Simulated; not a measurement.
# Timings for SnGeSiH2F: PBE0, CCSD(T) and more

SnGeSiH2F has 6 atoms, and is taken here with a charge of +1 and with spin multiplicity 1. A run at the CCSD(T)/def2-SVP level (100 basis functions) finished in 18 s, on 1 thread of an Intel Xeon Platinum 8375C (Ice Lake).

Neighbour distances include: Sn–Ge 2.63 Å, Ge–Si 2.31 Å, Si–F 1.61 Å, Sn–H 2.09 Å. Single points, run with an electronic-structure code. Settings: core potential. Each one ran with 1 thread of an Intel Xeon Platinum 8375C (Ice Lake).

| Method | Basis | Energy (hartree) | Correlation energy (hartree) | HOMO–LUMO gap (eV) | Wall time | Notes |
| --- | --- | --- | --- | --- | --- | --- |
| PBE0 | def2-TZVPD (211 functions) | −2681.20665 | – | 2.97 | 16 s | also forces |
| MP2 | def2-TZVPP (199 functions) | −2678.99584 | −0.90077 | – | 17 s | 19 frozen orbitals |
| CCSD(T) | def2-SVP (100 functions) | −2678.20791 | −0.62561 | – | 18 s | 19 frozen orbitals |

No ratio to PBE0/def2-TZVPD is drawn for MP2/def2-TZVPP or CCSD(T)/def2-SVP, since the runs differ in settings.

The CCSD(T)/def2-SVP run was launched with `dft run input.yaml --threads 1 --pin off --max-ram 2610MiB --events-out events.jsonl --progress --plain --runs-dir runs`.

Times are wall-clock times, each measured once on a host shared with other jobs, which makes it rough. The times of the program are those of a development build of December 2026. Unless noted, its times include a search for a lower state from other starts. The results hold for the settings shown, and need not be converged.
